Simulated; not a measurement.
# CH11FSi4: results and run times by method

CH11FSi4 (SMILES C[SiH](F)[SiH]([SiH3])[SiH3]) has 17 atoms, and is taken here as neutral and with spin multiplicity 1. A run at the CCSD(T)/def2-SVP level (155 basis functions) needed 23 s, on 4 threads of an Arm Neoverse V2. Every run below took under a minute.

Neighbour distances include: Si–Si 2.34 to 2.35 Å, Si–F 1.64 Å, Si–C 1.87 Å, Si–H 1.49 to 1.50 Å. Single points, computed with an electronic-structure code. Hardware for each run: 4 threads of an Arm Neoverse V2.
- PBE0 (def2-SVPD, 227 functions; also forces): 7.5 s; energy −1301.50631 hartree, HOMO–LUMO gap 7.13 eV, dipole 1.86 D
- MP2 (def2-TZVPP, 384 functions; 22 frozen orbitals): 10 s; energy −1300.54677 hartree, correlation energy −0.93082 hartree
- CCSD(T) (def2-SVP, 155 functions; 22 frozen orbitals): 23 s; energy −1299.87777 hartree, correlation energy −0.84763 hartree

No ratio to PBE0/def2-SVPD is drawn for MP2/def2-TZVPP or CCSD(T)/def2-SVP, since the runs differ in settings.

Another geometry was used too. Neighbour distances include: Si–Si 2.33 Å, Si–F 1.62 Å, Si–C 1.90 Å, Si–H 1.46 to 1.49 Å. Single point, computed with an electronic-structure code. Settings: def2-SVP (155 functions); no search from other starts. r²SCAN-D4 took 2.2 s on 4 threads of an Arm Neoverse V2. Result: energy −1301.94652 hartree.

The CCSD(T)/def2-SVP run was launched with `dft run input.yaml --threads 4 --pin off --max-ram 7830MiB --events-out events.jsonl --progress --plain --runs-dir runs`.

Times are wall-clock times, each measured once on a shared host, where other jobs can slow it. The times of the program are those of a development build of December 2026. Unless noted, its times include a search for a lower state from other starts. Results belong to these settings; their convergence is not shown here.
